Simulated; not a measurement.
# How long does CCSD(T) take for C4H7F2NO?

C4H7F2NO (SMILES NC(=O)CCC(F)F) has 15 atoms, and is taken here as neutral and with spin multiplicity 1. A run at the CCSD(T)/def2-SVP level (147 basis functions) finished in 58 s, on 4 threads of an Arm Neoverse V1. Every run below took under a minute.

Neighbour distances include: C–F 1.35 to 1.36 Å, C–O 1.22 Å, C–N 1.36 Å, C–C 1.51 to 1.52 Å. Single points, run with an electronic-structure code. Each run used 4 threads of an Arm Neoverse V1.

| Method | Basis | Energy (hartree) | Correlation energy (hartree) | Wall time | Notes |
| --- | --- | --- | --- | --- | --- |
| MP2 | def2-TZVPP (346 functions) | −485.56809 | −1.59506 | 16 s | 8 frozen orbitals |
| CCSD(T) | def2-SVP (147 functions) | −484.73888 | −1.34301 | 58 s | 8 frozen orbitals |

No cost ratio is given, since the runs differ in settings.

Another geometry was used too. Neighbour distances include: C–F 1.36 Å, C–O 1.21 Å, C–N 1.35 Å, C–C 1.52 to 1.53 Å. Single point, computed with an electronic-structure code. Settings: def2-SVP (147 functions); no search from other starts. r²SCAN-D4 took 2.3 s on 4 threads of an Arm Neoverse V1. Result: energy −485.72056 hartree.

The CCSD(T)/def2-SVP run was launched with `dft run input.yaml --threads 4 --pin off --max-ram 7830MiB --events-out events.jsonl --progress --plain --runs-dir runs`.

Times are wall-clock times, each measured once on a host shared with other jobs, which makes it rough. The times of the program are those of a development build of December 2026. Unless noted, its times include a search for a lower state from other starts. The results hold for the settings shown, and need not be converged.
